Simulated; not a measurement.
# What PBE and CCSD(T) cost for BSi2NH8O2

BSi2NH8O2 (SMILES NB(O[SiH3])O[SiH3]) has 14 atoms, and is taken here as neutral and with spin multiplicity 1. A run at the CCSD(T)/def2-TZVPP level (320 basis functions) took 8.0 s, on one NVIDIA H100 GPU and 2 threads of an AMD EPYC 7R13 (Zen 3). Every run below took under ten seconds.

Neighbour distances include: Si–O 1.64 Å, B–O 1.37 Å, B–N 1.40 Å, Si–H 1.48 to 1.49 Å. Single points, computed with an electronic-structure code. Each run used one NVIDIA H100 GPU and 2 threads of an AMD EPYC 7R13 (Zen 3).

| Method | Basis | Energy (hartree) | Correlation energy (hartree) | HOMO–LUMO gap (eV) | Dipole (D) | Wall time | Notes |
| --- | --- | --- | --- | --- | --- | --- | --- |
| PBE-D4 | def2-TZVPP (320 functions) | −813.60916 | – | 5.44 | 1.03 | 3.2 s | also forces |
| r²SCAN-D4 | def2-TZVPP (320 functions) | −814.01543 | – | 6.17 | 1.00 | 3.7 s | also forces |
| B3LYP-D4 | def2-TZVPP (320 functions) | −814.26343 | – | 7.23 | 0.88 | 2.7 s | also forces |
| PBE0-D4 | def2-TZVPP (320 functions) | −813.68440 | – | 7.70 | – | 2.5 s |  |
| ωB97X-V | def2-TZVPP (320 functions) | −814.02403 | – | 12.10 | – | 4.3 s |  |
| B2PLYP | def2-TZVPP (320 functions) | −813.78350 | – | – | – | 3.1 s | 14 frozen orbitals |
| MP2 | def2-QZVPP (608 functions) | −812.88510 | −1.10135 | – | – | 6.0 s | 14 frozen orbitals |
| CCSD(T) | def2-TZVPP (320 functions) | −812.86619 | −1.11295 | – | – | 8.0 s | 14 frozen orbitals |

No ratio to PBE-D4/def2-TZVPP is drawn for the higher levels, because of different settings or a GPU on a shared host.

Another geometry was used too. Neighbour distances include: Si–O 1.64 to 1.65 Å, B–O 1.37 to 1.38 Å, B–N 1.41 Å, Si–H 1.48 to 1.49 Å. Single points, computed with an electronic-structure code. Settings: def2-TZVPP (320 functions). Each run used 4 threads of an AMD EPYC 9R45 (Zen 5).

| Method | Energy (hartree) | Correlation energy (hartree) | HOMO–LUMO gap (eV) | Wall time | Notes |
| --- | --- | --- | --- | --- | --- |
| BLYP-D4 | −814.14189 | – | 5.57 | 1.2 s |  |
| RPA@PBE | −813.38063 | −1.70515 | – | 3.4 s | 14 frozen orbitals |

On like hardware and at like settings, RPA@PBE took about 2.8 times as long as BLYP-D4.

The CCSD(T)/def2-TZVPP run was launched with `dft run in.yaml --threads 2 --pin off --events-out ev --progress --plain --max-ram 22528MiB --backend cuda --devices 0, --max-vram 18GiB`.

Each time is the wall time of a single run on a shared host, where other jobs can slow it. Other jobs may have used the GPU too. The program was a development build of December 2026, and later builds may differ in speed. Unless noted, its times include a search for a lower state from other starts. Results belong to these settings; their convergence is not shown here.
